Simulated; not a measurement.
# What PBE and MP2 cost for Ga3P2Cl3

Ga3P2Cl3 has 8 atoms, and is taken here as neutral and with spin multiplicity 1. A run at the MP2/def2-TZVP level (329 basis functions) finished in 16 s, on 4 threads of an Intel Xeon 6975P-C (Granite Rapids), building on an earlier run. Every run below took under a minute.

Neighbour distances: Ga–Ga 2.70 Å, Ga–Cl 2.16 to 2.60 Å, Ga–P 2.40 to 2.65 Å, P–P 2.01 Å. Single points, computed with an electronic-structure code. Settings: def2-TZVP (329 functions); no search from other starts; started from an earlier run. Hardware for each run: 4 threads of an Intel Xeon 6975P-C (Granite Rapids).

| Method | Energy (hartree) | Correlation energy (hartree) | HOMO–LUMO gap (eV) | Dipole (D) | Wall time | Notes |
| --- | --- | --- | --- | --- | --- | --- |
| PBE-D4 | −7836.44299 | – | 0.98 | 1.76 | 4.5 s | also forces |
| r²SCAN-D4 | −7837.98711 | – | 1.07 | – | 8.5 s |  |
| HSE06-D4 | −7836.66445 | – | 1.55 | – | 11 s |  |
| PBE0-D4 | −7836.70048 | – | 2.26 | – | 14 s |  |
| MP2 | −7831.45397 | −1.49132 | – | – | 16 s | 52 frozen orbitals |

No ratio to PBE-D4 is drawn for the higher levels, since the runs differ in settings.

The MP2 run was launched with `dft run in.yaml --threads 4 --pin off --events-out ev --progress --plain --max-ram 4787MiB`.

Each time is the wall time of a single run on a shared host, where other jobs can slow it. The times of the program are those of a development build of December 2026. Results belong to these settings; their convergence is not shown here.
